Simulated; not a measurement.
# How long does RPA@PBE take for C13H11Fe?

C13H11Fe has 25 atoms, and is taken here with a charge of +1 and with spin multiplicity 3, which need not be its ground state. A run at the RPA@PBE/def2-TZVP level (514 basis functions) needed 18 s, on one NVIDIA H100 GPU and 2 threads of an AMD EPYC 7R13 (Zen 3), building on an earlier run. Every run below took under a minute.

Neighbour distances: Fe–C 2.13 to 2.33 Å, C–C 1.22 to 1.45 Å, C–H 1.08 to 1.09 Å. Single points, computed with an electronic-structure code. Settings: unrestricted; no search from other starts. Each one ran with one NVIDIA H100 GPU and 2 threads of an AMD EPYC 7R13 (Zen 3).

| Method | Basis | Energy (hartree) | Correlation energy (hartree) | Wall time | Notes |
| --- | --- | --- | --- | --- | --- |
| PBE-D4 | def2-TZVP (514 functions) | −1764.78519 | – | 15 s | density fitting; started from an earlier run |
| B97M-V | def2-TZVP (514 functions) | −1765.37986 | – | 20 s | density fitting; started from an earlier run |
| r²SCAN-D4 | def2-TZVP (514 functions) | −1765.33472 | – | 17 s | density fitting; started from an earlier run |
| HF | STO-3G (94 functions) | −1741.24695 | – | 15 s |  |
| PBE0-D4 | def2-TZVP (514 functions) | −1764.80755 | – | 13 s | density fitting; started from an earlier run |
| B2PLYP | def2-TZVP (514 functions) | −1764.96072 | – | 20 s | 18 frozen orbitals; density fitting; started from an earlier run |
| MP2 | def2-TZVP (514 functions) | −1763.41709 | −2.49039 | 20 s | 18 frozen orbitals; started from an earlier run |
| RPA@PBE | def2-TZVP (514 functions) | −1764.69770 | −4.03142 | 18 s | 18 frozen orbitals; started from an earlier run |

No ratio to PBE-D4/def2-TZVP is drawn for the higher levels, because of different settings or a start from an earlier run. ⟨S²⟩ of the unrestricted determinant reaches 4.29, against 2.00 for a pure spin state.

The RPA@PBE/def2-TZVP run was launched with `dft run in.yaml --threads 2 --pin off --events-out ev --progress --plain --max-ram 32768MiB --backend cuda --devices 0, --max-vram 18GiB`.

Times are wall-clock times, each measured once on a shared host, where other jobs can slow it. Other jobs may have used the GPU too. The times of the program are those of a development build of December 2026. Results belong to these settings; their convergence is not shown here.
